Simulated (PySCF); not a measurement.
# C5H5N: results and run times by method

C5H5N (SMILES C=C1C=CN=C1) has 11 atoms, and is taken here as neutral and with spin multiplicity 1. A run at the B3LYP/def2-TZVP level (216 basis functions) needed 9.5 s in PySCF, on 1 thread of an Arm Neoverse V1. Every run below took under ten seconds.

Neighbour distances: C–N 1.28 to 1.41 Å, C–C 1.33 to 1.47 Å, C–H 1.07 to 1.08 Å. NMR calculation, computed with PySCF 2.14.0 (with in-house routines). Settings: pcSseg-1 (127 functions); density fitting; continuum solvent, chloroform. mPW1PW91 took 7.8 s on 1 thread of an Arm Neoverse V1. Result: mean C shielding 37.6 ppm, mean H shielding 24.54 ppm, HOMO–LUMO gap 4.61 eV.

The geometry is the same as above. Single point, computed with PySCF 2.14.0 (with in-house routines). Settings: def2-TZVP (216 functions); density fitting; continuum solvent, chloroform. B3LYP took 9.5 s on 1 thread of an Arm Neoverse V1. Result: energy −248.33303 hartree, HOMO–LUMO gap 4.18 eV, dipole 3.84 D.

Each time is the wall time of a single run on a shared host, where other jobs can slow it. The results hold for the settings shown, and need not be converged.
